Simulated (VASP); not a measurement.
# AgO at 2 levels of theory: results, times and hardware

The system is a crystal of composition AgO. A relaxation of cell and atoms at the r²SCAN level (2 atoms, 10×10×7 k mesh) finished in 12 min in VASP, with 1 MPI rank on an AMD EPYC (Zen 5).

Starting cell: 2 atoms, space group P4/mmm, edges of 2.570, 2.570 and 3.470 Å, angles of 90°, 11.46 Å³ per atom. Relaxations of cell and atoms, run with VASP 6.6.1. Settings: no spin polarisation.

| Method | Basis | k mesh | Relaxed volume (Å³/atom) | Gap (eV) | Wall time | Hardware |
| --- | --- | --- | --- | --- | --- | --- |
| PBE | PAW (Ag, O), 600 eV | 9×9×7 | 11.99 | none | 2.9 min | 1 MPI rank, AMD EPYC (Zen 3) |
| r²SCAN | PAW (Ag, O), 660 eV | 10×10×7 | 11.57 | none | 12 min | 1 MPI rank, AMD EPYC (Zen 5) |

No ratio is drawn from the two times, since the runs differ in hardware and settings. The time of r²SCAN includes a first relaxation with PBE, which took 95 s.

Each step of the r²SCAN run was launched with `mpirun -np 1 vasp_std > vasp.out`.

Times are wall-clock times, each measured once on a host shared with other jobs, which makes it rough. Results belong to these settings; their convergence is not shown here.
